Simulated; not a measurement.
# Timings for ZrTiC2: PBE and r²SCAN

The system is a crystal of composition ZrTiC2. A run at the r²SCAN level (4 atoms, 18×18×18 k mesh) took 3.4 min, on 1 thread of an Arm Neoverse V1.

Cell: 4 atoms, space group R-3m, edges of 5.531 Å, angles of 33.7°, 11.63 Å³ per atom. Single points with forces, stress, bands on a path, DOS, Bader charges, populations and fields on a grid, run with an electronic-structure code. Settings: an 18×18×18 k mesh; no spin polarisation. Each one ran with 1 thread of an Arm Neoverse V1.
- PBE (plane waves to 420 eV with PAW): 1.9 min; no gap, pressure 0.0 GPa, largest force 0.000 eV/Å
- r²SCAN (plane waves to 500 eV with PAW): 3.4 min; no gap, pressure −0.2 GPa, largest force 0.022 eV/Å

No cost ratio is given, since the runs differ in settings.

The r²SCAN run was launched with `dft run input.yaml --threads 1 --pin off --max-ram 2560MiB --backend cpu --events-out ev --progress --plain --runs-dir out`.

Times are wall-clock times, each measured once on a host shared with other jobs, which makes it rough. The times of the program are those of a development build of December 2026. Results belong to these settings; their convergence is not shown here.
